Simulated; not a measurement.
How long does r²SCAN take for CH5InSi?

CH5InSi has 8 atoms, and is taken here as neutral and with spin multiplicity 1. A run at the r²SCAN-D4/def2-SVP level (83 basis functions) finished in 1.3 s, on 2 threads of an Arm Neoverse V2. Every run below took under ten seconds.

Neighbour distances: In–Si 2.78 Å, Si–C 1.92 Å, Si–H 1.49 Å, C–H 1.09 Å. No bond of normal length joins CH4InSi and H, which come within 2.22 Å. Single points, computed with an electronic-structure code. Each one ran with 2 threads of an Arm Neoverse V2.

Method     Basis                    Energy (hartree)  Wall time  Notes
r²SCAN-D4  def2-SVP (83 functions)  −520.57360        1.3 s      no search from other starts; core potential
HF         STO-3G (46 functions)    −6008.63606       0.30 s

No ratio is drawn from the two times, since the runs differ in settings.

The r²SCAN-D4/def2-SVP run was launched with:
    dft run input.yaml --threads 2 --pin off --max-ram 4350MiB --events-out events.jsonl --progress --plain --runs-dir runs

Each time is the wall time of a single run on a host shared with other jobs, which makes it rough. The program was a development build of December 2026, and later builds may differ in speed. Unless noted, its times include a search for a lower state from other starts. Results belong to these settings; their convergence is not shown here.
